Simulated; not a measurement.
# What PBE and RPA@PBE cost for Ag4

Ag4 has 4 atoms, and is taken here with a charge of +1 and with spin multiplicity 4, which need not be its ground state. A run at the RPA@PBE/def2-TZVP level (160 basis functions) finished in 8.0 s, on 4 threads of an Arm Neoverse V2, building on an earlier run.

Neighbour distances: Ag–Ag 2.93 Å. Single points, computed with an electronic-structure code. Settings: def2-TZVP (160 functions); unrestricted; no search from other starts; core potential; started from an earlier run. Hardware for each run: 4 threads of an Arm Neoverse V2.

| Method | Energy (hartree) | Correlation energy (hartree) | Wall time | Notes |
| --- | --- | --- | --- | --- |
| LDA | −586.66754 | – | 1.4 s |  |
| PBE-D4 | −587.77013 | – | 2.9 s |  |
| r²SCAN-D4 | −587.90900 | – | 7.5 s |  |
| BHLYP-D4 | −587.34547 | – | 5.5 s |  |
| PBE0-D4 | −587.69779 | – | 4.6 s |  |
| r²SCANh-D4 | −587.84560 | – | 8.5 s |  |
| MP2 | −586.13345 | −1.84758 | 3.5 s | no frozen orbitals |
| RPA@PBE | −586.60897 | −2.41912 | 8.0 s | no frozen orbitals |

No ratio to PBE-D4 is drawn for the higher levels, because of a start from an earlier run.

The RPA@PBE run was launched with `dft run in.yaml --threads 4 --pin off --events-out ev --progress --plain --max-ram 3916MiB`.

Times are wall-clock times, each measured once on a shared host, where other jobs can slow it. The times of the program are those of a development build of December 2026. Results belong to these settings; their convergence is not shown here.
